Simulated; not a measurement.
Al6 at 4 levels of theory: results, times and hardware

Al6 has 6 atoms, and is taken here as neutral and with spin multiplicity 1. A run at the PBE0/def2-TZVP level (222 basis functions) finished in 4.1 s, on 4 threads of an Intel Xeon Platinum 8259CL (Cascade Lake). Every run below took under ten seconds.

Neighbour distances: Al–Al 2.58 to 2.98 Å. Single points, run with an electronic-structure code. Settings: def2-TZVP (222 functions). Each run used 4 threads of an Intel Xeon Platinum 8259CL (Cascade Lake).

Method  Energy (hartree)  Wall time
LDA     −1448.36845       4.1 s
PBE     −1453.81705       5.0 s
r²SCAN  −1454.43640       8.2 s
PBE0    −1453.92196       4.1 s

At the same numerical settings on the same kind of machine, r²SCAN took about 1.6 times as long as PBE, and PBE0 about 0.82 times. A ratio under one can come from fewer iterations or a quieter host.

The PBE0 run was launched with:
    dft run input.yaml --threads 4 --pin off --max-ram 11776MiB --backend cpu --events-out ev --progress --plain --runs-dir out

Each time is the wall time of a single run on a host shared with other jobs, which makes it rough. The program was a development build of December 2026, and later builds may differ in speed. Unless noted, its times include a search for a lower state from other starts. The results hold for the settings shown, and need not be converged.
